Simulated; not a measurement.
# What HF and r²SCAN cost for C2H3Ca

C2H3Ca (SMILES [CH]=[CH][CaH]) has 6 atoms, and is taken here as neutral and with spin multiplicity 2. A run at the r²SCAN-D4/def2-SVP level (67 basis functions) needed 6.6 s, on 1 thread of an Intel Xeon at 2.5 GHz (Skylake/Cascade Lake).

Neighbour distances: Ca–C 2.91 Å, C–C 1.21 Å, Ca–H 2.02 Å, C–H 1.06 Å. Single points, computed with an electronic-structure code. Settings: unrestricted. Each run used 1 thread of an Intel Xeon at 2.5 GHz (Skylake/Cascade Lake).
- r²SCAN-D4 (def2-SVP, 67 functions; no search from other starts): 6.6 s; energy −755.21513 hartree
- HF (STO-3G, 26 functions): 1.2 s; energy −746.33274 hartree

No ratio is drawn from the two times, since the runs differ in settings. ⟨S²⟩ of the unrestricted determinant reaches 1.14, against 0.75 for a pure spin state.

The r²SCAN-D4/def2-SVP run was launched with `dft run input.yaml --threads 1 --pin off --max-ram 2610MiB --events-out events.jsonl --progress --plain --runs-dir runs`.

Each time is the wall time of a single run on a shared host, where other jobs can slow it. The program was a development build of December 2026, and later builds may differ in speed. Unless noted, its times include a search for a lower state from other starts. Results belong to these settings; their convergence is not shown here.
